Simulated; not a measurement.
# Timings for ZrRh3: PBE and r²SCAN

The system is a crystal of composition ZrRh3. A run at the r²SCAN level (4 atoms, 10×10×10 k mesh) needed 14 s, on 1 thread of an Intel Xeon 6975P-C (Granite Rapids). Every run below took under a minute.

Starting cell: 4 atoms, space group I4/mmm, edges of 4.195 Å, angles of 110.3°, 110.3° and 107.8°, 14.20 Å³ per atom. Relaxation of cell and atoms, run with an electronic-structure code. Settings: plane waves to 420 eV with PAW; a 6×6×6 k mesh; no spin polarisation. PBE took 14 s on 1 thread of an Intel Xeon 6975P-C (Granite Rapids). Result: relaxed volume 15.96 Å³/atom, no gap.

Another cell: 4 atoms, space group I4/mmm, edges of 4.393 Å, angles of 114.7°, 114.7° and 99.5°, 15.95 Å³ per atom. Single point with forces and stress, computed with an electronic-structure code. Settings: plane waves to 500 eV with PAW; a 10×10×10 k mesh; no spin polarisation. r²SCAN took 14 s on 1 thread of an Intel Xeon 6975P-C (Granite Rapids). Result: no gap, pressure −4.2 GPa.

The r²SCAN run was launched with `dft run input.yaml --threads 1 --pin off --max-ram 2560MiB --backend cpu --events-out ev --progress --plain --runs-dir out`.

Times are wall-clock times, each measured once on a host shared with other jobs, which makes it rough. The times of the program are those of a development build of December 2026. Results belong to these settings; their convergence is not shown here.
